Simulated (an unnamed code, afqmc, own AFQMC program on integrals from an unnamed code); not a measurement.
# GeH at 14 levels of theory: results, times and hardware

GeH has 2 atoms, and is taken here with a charge of +1 and with spin multiplicity 3, which need not be its ground state. A run at the full CI/cc-pVQZ level (98 basis functions) took 21 s in the unnamed code, on one NVIDIA H100 GPU and 2 threads of an AMD EPYC 7R13 (Zen 3).

Neighbour distances: Ge–H 1.57 Å. Single points, computed with the unnamed code.

| Method | Basis | Energy (hartree) | Correlation energy (hartree) | Wall time | Hardware | Notes |
| --- | --- | --- | --- | --- | --- | --- |
| PBE | cc-pVTZ (57 functions) | −2076.87735 | – | 1.1 s | 1 thread, Arm Neoverse V1 | unrestricted |
| r²SCAN | cc-pVTZ (57 functions) | −2077.18195 | – | 3.2 s | 1 thread, Arm Neoverse V1 | unrestricted |
| HF | cc-pVTZ (57 functions) | −2075.60366 | – | 0.45 s | 1 thread, Arm Neoverse V1 | unrestricted |
| B3LYP | cc-pVTZ (57 functions) | −2077.24268 | – | 1.9 s | 1 thread, Arm Neoverse V1 | unrestricted |
| PBE0 | cc-pVTZ (57 functions) | −2076.93243 | – | 1.3 s | 1 thread, Arm Neoverse V1 | unrestricted |
| ωB97M-V | cc-pVTZ (57 functions) | −2077.07885 | – | 4.9 s | 1 thread, Arm Neoverse V1 | unrestricted |
| B2PLYP | cc-pVTZ (57 functions) | −2076.78583 | – | 2.4 s | 1 thread, Arm Neoverse V1 | 14 frozen orbitals; unrestricted |
| MP2 | 6-31G (31 functions) | −2075.45309 | −0.23126 | 0.60 s | 1 thread, Arm Neoverse V1 | no frozen orbitals; restricted open-shell; also forces |
| RPA@PBE | cc-pVTZ (57 functions) | −2075.71642 | −0.13340 | 1.6 s | 1 thread, Arm Neoverse V1 | 14 frozen orbitals; unrestricted |
| SC-NEVPT2(2,8) | def2-mTZVP (39 functions) | −2075.85876 | – | 2.6 s | 1 thread, Arm Neoverse V1 | restricted open-shell |
| CCSD(T) | cc-pVTZ (57 functions) | −2075.66696 | −0.06330 | 1.3 s | 1 thread, Arm Neoverse V1 | 14 frozen orbitals; unrestricted |
| CCSD(T) | cc-pVQZ (98 functions) | −2075.67247 | −0.06572 | 4.2 s | 1 thread, AMD EPYC 7R13 (Zen 3) | 14 frozen orbitals; unrestricted |
| CCSDT(Q) | cc-pVTZ (57 functions) | −2075.66744 | −0.06378 | 7.0 s | 1 thread, Arm Neoverse V1 | 14 frozen orbitals; unrestricted |
| full CI | cc-pVTZ (57 functions) | −2075.66683 | – | 2.5 s | 1 thread, Arm Neoverse V1 | 14 frozen orbitals; restricted open-shell |
| full CI | cc-pVQZ (98 functions) | −2075.67230 | – | 21 s | 1 × NVIDIA H100 + 2 threads, AMD EPYC 7R13 (Zen 3) | 14 frozen orbitals; restricted open-shell |

No ratio to PBE/cc-pVTZ is drawn for the higher levels, because of different hardware or settings or searches for a lower state. CCSDT(Q)/cc-pVTZ lies 0.48 millihartree below CCSD(T)/cc-pVTZ.

Another geometry was used too. Neighbour distances: Ge–H 1.59 Å. Single points, run with afqmc (an in-house AFQMC program). Settings: unrestricted; 4 correlated electrons; integrals made beforehand.

| Method | Basis | Energy (hartree) | Hardware | Notes |
| --- | --- | --- | --- | --- |
| AFQMC/CISD | cc-pVTZ (57 functions) | −2075.66770 | 1 thread, Arm Neoverse V2 | phaseless, with the CISD trial state; statistical error 0.07 millihartree |
| AFQMC/CISD | cc-pVQZ (98 functions) | −2075.67309 | 1 × NVIDIA H100 + 2 threads, AMD EPYC 7R13 (Zen 3) | phaseless, with the CISD trial state; statistical error 0.05 millihartree |

Another geometry was used too. Neighbour distances: Ge–H 1.60 Å. Single points, computed with the unnamed code.

| Method | Basis | Energy (hartree) | Correlation energy (hartree) | Wall time | Hardware | Notes |
| --- | --- | --- | --- | --- | --- | --- |
| PBE | cc-pVTZ (57 functions) | −2076.87827 | – | 0.57 s | 1 thread, Intel Xeon 6975P-C (Granite Rapids) | unrestricted |
| CCSD(T) | def2-QZVPP (119 functions) | −2075.67186 | −0.07232 | 6.5 s | 1 × NVIDIA H100 + 2 threads, AMD EPYC 7R13 (Zen 3) | 14 frozen orbitals; restricted open-shell |

No cost ratio is given, since the runs differ in hardware and settings.

The full CI/cc-pVQZ run was launched with `dft run in.yaml --threads 2 --pin off --events-out ev --progress --plain --max-ram 24576MiB --backend cuda --devices 0, --max-vram 18GiB`.

Each time is the wall time of a single run on a shared host, where other jobs can slow it. Other jobs may have used the GPU too. The unnamed code was a development build of December 2026, and later builds may differ in speed. Unless noted, its times include a search for a lower state from other starts. The results hold for the settings shown, and need not be converged.
